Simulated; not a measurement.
# B2SiH3F: results and run times by method

B2SiH3F (SMILES B=[Si](B)F) has 7 atoms, and is taken here as neutral and with spin multiplicity 1. A run at the r²SCAN-D4/def2-SVP level (75 basis functions) took 5.1 s, on 1 thread of an Intel Xeon at 2.5 GHz (Skylake/Cascade Lake). Every run below took under ten seconds.

Neighbour distances: Si–F 1.65 Å, B–Si 1.83 to 1.90 Å, B–H 1.15 to 1.18 Å. Single points, run with an electronic-structure code. Hardware for each run: 1 thread of an Intel Xeon at 2.5 GHz (Skylake/Cascade Lake).
- r²SCAN-D4 (def2-SVP, 75 functions; no search from other starts): 5.1 s; energy −440.42390 hartree, HOMO–LUMO gap 1.41 eV
- HF (STO-3G, 27 functions): 1.0 s; energy −433.95792 hartree

No ratio is drawn from the two times, since the runs differ in settings. A busy host probably lengthened the run of r²SCAN-D4/def2-SVP.

The r²SCAN-D4/def2-SVP run was launched with `dft run input.yaml --threads 1 --pin off --max-ram 2610MiB --events-out events.jsonl --progress --plain --runs-dir runs`.

Each time is the wall time of a single run on a shared host, where other jobs can slow it. The program was a development build of December 2026, and later builds may differ in speed. Unless noted, its times include a search for a lower state from other starts. Results belong to these settings; their convergence is not shown here.
